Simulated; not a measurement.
InBSiH6O: results and run times by method

InBSiH6O has 10 atoms, and is taken here as neutral and with spin multiplicity 1. A run at the CCSD(T)/def2-TZVPP level (238 basis functions) took 2.1 min, on 4 threads of an Arm Neoverse V2. Every run below took under five minutes.

Neighbour distances include: In–Si 3.10 Å, In–B 2.47 Å, B–Si 2.13 Å, B–O 1.41 Å. Single points, run with an electronic-structure code. Settings: core potential. Each one ran with 4 threads of an Arm Neoverse V2.

Method     Basis                       Energy (hartree)  Correlation energy (hartree)  HOMO–LUMO gap (eV)  Dipole (D)  Wall time  Notes
LDA        def2-TZVPP (238 functions)  −581.05814        –                             3.31                –           1.2 s
revPBE-D4  def2-TZVPP (238 functions)  −583.38175        –                             3.39                –           2.1 s
B97M-V     def2-TZVPP (238 functions)  −583.31541        –                             3.73                –           11 s
r²SCAN-D4  def2-TZVPP (238 functions)  −583.38644        –                             3.79                2.94        4.9 s      also forces
HSE06-D4   def2-TZVPP (238 functions)  −583.14697        –                             4.38                –           3.6 s
PBE0-D4    def2-TZVPP (238 functions)  −583.16098        –                             5.11                –           3.6 s
ωB97X-V    def2-TZVPP (238 functions)  −583.29055        –                             8.98                –           8.0 s
B2PLYP     def2-TZVPP (238 functions)  −582.97897        –                             –                   –           6.0 s      11 frozen orbitals
MP2        def2-QZVPP (446 functions)  −582.27804        −1.01211                      –                   –           17 s       11 frozen orbitals
RPA@PBE    def2-TZVPP (238 functions)  −582.45635        −1.26749                      –                   –           6.0 s      11 frozen orbitals
CCSD(T)    def2-TZVPP (238 functions)  −582.09730        −0.84634                      –                   –           2.1 min    11 frozen orbitals

With matching settings and hardware, B2PLYP/def2-TZVPP took about 4.8 times as long as LDA/def2-TZVPP, RPA@PBE/def2-TZVPP about 4.8 times and CCSD(T)/def2-TZVPP about 100 times. No ratio to LDA/def2-TZVPP is drawn for r²SCAN-D4/def2-TZVPP or MP2/def2-QZVPP, since the runs differ in settings.

The CCSD(T)/def2-TZVPP run was launched with:
    dft run in.yaml --threads 4 --pin off --events-out ev --progress --plain --max-ram 10444MiB

Each time is the wall time of a single run on a shared host, where other jobs can slow it. The times of the program are those of a development build of December 2026. Unless noted, its times include a search for a lower state from other starts. Results belong to these settings; their convergence is not shown here.
